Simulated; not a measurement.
# What PBE and r²SCAN cost for CsK3

The system is a crystal of composition CsK3. A relaxation of cell and atoms at the r²SCAN level (8 atoms, 6×6×6 k mesh) took 8.1 min, on 1 thread of an Arm Neoverse V1. Every run below took under ten minutes.

Starting cell: 8 atoms, space group Pm-3n, edges of 7.967 Å, angles of 90°, 63.21 Å³ per atom. Relaxations of cell and atoms, run with an electronic-structure code. Settings: a 6×6×6 k mesh; no spin polarisation.

| Method | Basis | Relaxed volume (Å³/atom) | Gap (eV) | Wall time | Hardware |
| --- | --- | --- | --- | --- | --- |
| PBE | PAW, 420 eV | 83.40 | none | 3.3 min | 1 thread, Intel Xeon Platinum 8259CL (Cascade Lake) |
| r²SCAN | PAW, 500 eV | 86.60 | none | 8.1 min | 1 thread, Arm Neoverse V1 |

No cost ratio is given, since the runs differ in hardware and settings.

The r²SCAN run was launched with `dft run input.yaml --threads 1 --pin off --max-ram 3072MiB --backend cpu --events-out ev --progress --plain --runs-dir out`.

Times are wall-clock times, each measured once on a shared host, where other jobs can slow it. The times of the program are those of a development build of December 2026. Results belong to these settings; their convergence is not shown here.
